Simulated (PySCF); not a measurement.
# C6H11N at 2 levels of theory: results, times and hardware

C6H11N (SMILES NC1CC12CCC2) has 18 atoms, and is taken here as neutral and with spin multiplicity 1. An NMR calculation at the PBE0/pcSseg-1 level (174 basis functions) took 23 s in PySCF, on 1 thread of an Arm Neoverse V2.

Neighbour distances: C–N 1.43 Å, C–C 1.50 to 1.54 Å, N–H 1.01 to 1.02 Å, C–H 1.08 to 1.09 Å. NMR calculations, computed with PySCF 2.14.0 (with in-house routines). Settings: pcSseg-1 (174 functions); density fitting. Hardware for each run: 1 thread of an Arm Neoverse V2.

| Method | Mean C shielding (ppm) | Mean H shielding (ppm) | HOMO–LUMO gap (eV) | Wall time | Notes |
| --- | --- | --- | --- | --- | --- |
| OLYP | 155.3 | 30.32 | 5.23 | 31 s |  |
| PBE0 | 161.0 | 30.33 | 7.59 | 23 s | also field gradients and fields on a grid |

No ratio is drawn from the two times, since the runs differ in settings.

Each time is the wall time of a single run on a host shared with other jobs, which makes it rough. The results hold for the settings shown, and need not be converged.
